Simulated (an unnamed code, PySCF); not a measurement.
Timings for C7H7OP: r²SCAN, CCSD(T) and more

C7H7OP (SMILES CC(=O)c1ccpcc1) has 16 atoms, and is taken here as neutral and with spin multiplicity 1. A run at the CCSD(T)/def2-SVP level (165 basis functions) took 2.3 min in the unnamed code, on 2 threads of an Arm Neoverse V2.

Neighbour distances: C–P 1.74 to 1.75 Å, C–O 1.22 Å, C–C 1.39 to 1.52 Å, C–H 1.09 to 1.10 Å. Single points, computed with the unnamed code. Each one ran with 2 threads of an Arm Neoverse V2.

Method   Basis                       Energy (hartree)  Correlation energy (hartree)  Wall time  Notes
MP2      def2-TZVPP (388 functions)  −686.36373        −1.48647                      36 s       13 frozen orbitals
CCSD(T)  def2-SVP (165 functions)    −685.69737        −1.32252                      2.3 min    13 frozen orbitals

No ratio is drawn from the two times, since the runs differ in settings.

Another geometry was used too. Neighbour distances: C–P 1.74 Å, C–O 1.21 Å, C–C 1.37 to 1.51 Å, C–H 1.08 to 1.09 Å. NMR calculation with field gradients, run with PySCF 2.14.0 (with in-house routines). Settings: pcSseg-1 (195 functions); density fitting; PBE0. Result: mean C shielding 47.5 ppm, mean H shielding 25.32 ppm, HOMO–LUMO gap 5.05 eV.

Neighbour distances: C–P 1.74 Å, C–O 1.21 Å, C–C 1.37 to 1.51 Å, C–H 1.08 to 1.09 Å. Single point, computed with the unnamed code. Settings: def2-SVP (165 functions); no search from other starts. r²SCAN-D4 took 5.4 s on 2 threads of an Arm Neoverse V2. Result: energy −686.94587 hartree.

The CCSD(T)/def2-SVP run was launched with:
    dft run input.yaml --threads 2 --pin off --max-ram 5220MiB --events-out events.jsonl --progress --plain --runs-dir runs

Times are wall-clock times, each measured once on a shared host, where other jobs can slow it. The unnamed code was a development build of December 2026, and later builds may differ in speed. Unless noted, its times include a search for a lower state from other starts. The results hold for the settings shown, and need not be converged.
